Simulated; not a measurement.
What PBE and CCSD(T) cost for CoF

CoF has 2 atoms, and is taken here as neutral and with spin multiplicity 7, which need not be its ground state. A run at the CCSD(T)/def2-QZVPP level (157 basis functions) needed 49 s, on one NVIDIA H100 GPU and 2 threads of an AMD EPYC 7R13 (Zen 3). Every run below took under five minutes.

Neighbour distances: Co–F 1.78 Å. Single points, computed with an electronic-structure code.

Method            Basis                       Energy (hartree)  Correlation energy (hartree)  Dipole (D)  Wall time  Hardware                                            Notes
PBE               def2-SVP (45 functions)     −1481.73311       –                             –           10 s       1 thread, Arm Neoverse V2                           unrestricted
B97M-V            def2-SVP (45 functions)     −1481.72299       –                             –           38 s       1 thread, Arm Neoverse V2                           unrestricted
r²SCAN            def2-SVP (45 functions)     −1482.02566       –                             0.42        22 s       1 thread, Arm Neoverse V2                           unrestricted; also forces
HF                def2-SVP (45 functions)     −1480.36929       –                             –           3.1 s      1 thread, Arm Neoverse V2                           unrestricted
B3LYP             def2-SVP (45 functions)     −1482.09398       –                             –           4.2 s      1 thread, Arm Neoverse V2                           unrestricted
CAM-B3LYP         def2-SVP (45 functions)     −1482.10840       –                             –           4.0 s      1 thread, Arm Neoverse V2                           unrestricted
ωB97M-V           def2-SVP (45 functions)     −1481.94294       –                             0.87        22 s       1 thread, Arm Neoverse V2                           unrestricted; also forces
B2PLYP            def2-SVP (45 functions)     −1481.67582       –                             –           7.0 s      1 thread, Arm Neoverse V2                           10 frozen orbitals; unrestricted
RPA@PBE           def2-SVP (45 functions)     −1480.84901       −0.60101                      –           14 s       1 thread, Arm Neoverse V2                           10 frozen orbitals; unrestricted
SC-NEVPT2(14,11)  def2-SVP (45 functions)     −1480.64817       –                             –           33 s       1 thread, Arm Neoverse V2                           frozen core; restricted open-shell
CCSD(T)           def2-TZVPP (95 functions)   −1481.19632       −0.47051                      –           19 s       1 × NVIDIA H100 + 2 threads, AMD EPYC 7R13 (Zen 3)  10 frozen orbitals; unrestricted
CCSD(T)           def2-QZVPP (157 functions)  −1481.27800       −0.51117                      –           49 s       1 × NVIDIA H100 + 2 threads, AMD EPYC 7R13 (Zen 3)  10 frozen orbitals; unrestricted
CCSDT(Q)          def2-SVP (45 functions)     −1480.69874       −0.32944                      –           83 s       1 thread, Arm Neoverse V2                           10 frozen orbitals; unrestricted

No ratio to PBE/def2-SVP is drawn for the higher levels, because of different hardware or settings or searches for a lower state. The T1 diagnostic reaches 0.064, so coupled cluster is less dependable here than usual.

The CCSD(T)/def2-QZVPP run was launched with:
    dft run in.yaml --threads 2 --pin off --events-out ev --progress --plain --max-ram 24576MiB --backend cuda --devices 0, --max-vram 18GiB

Times are wall-clock times, each measured once on a shared host, where other jobs can slow it. Other jobs may have used the GPU too. The times of the program are those of a development build of December 2026. Unless noted, its times include a search for a lower state from other starts. Results belong to these settings; their convergence is not shown here.
